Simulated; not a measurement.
# Hf16O33 at 2 levels of theory: results, times and hardware

The system is a supercell of composition Hf16O33 with a charge of −1 per cell. A run at the HSE06 level (49 atoms, 1×1×1 shifted k mesh) took 45 s, on one NVIDIA H100 GPU and 4 threads of an AMD EPYC 7R13 (Zen 3).

Cell: 49 atoms, edges of 10.192, 10.353 and 5.271 Å, angles of 90°, 99.6° and 90°, 11.19 Å³ per atom. Single points with forces, populations and analysis of states, run with an electronic-structure code. Settings: a 1×1×1 shifted k mesh; spin-polarised; symmetry off. Each one ran with one NVIDIA H100 GPU and 4 threads of an AMD EPYC 7R13 (Zen 3).
- r²SCAN (plane waves to 500 eV with PAW): 11 s; gap 2.08 eV, largest force 0.143 eV/Å, net moment 1.00 μB
- HSE06 (plane waves to 420 eV with PAW): 45 s; gap 3.55 eV, largest force 0.381 eV/Å, net moment 1.00 μB

No cost ratio is given, since the runs differ in settings. At one k point in this cell, the results of HSE06 may be off.

The HSE06 run was launched with `dft run in.yaml --threads 4 --pin off --max-ram 38950MiB --runs-dir r --events-out ev --progress --plain --backend cuda --devices 0, --max-vram 37GiB`.

Times are wall-clock times, each measured once on a host shared with other jobs, which makes it rough. Other jobs may have used the GPU too. The times of the program are those of a development build of December 2026. With spin, its times can include a search for a lower state. Gaps lie between the cell's highest filled and lowest empty level on the k mesh. The 1×1×1 mesh is coarse, and a denser one would cost more. Results belong to these settings; their convergence is not shown here.
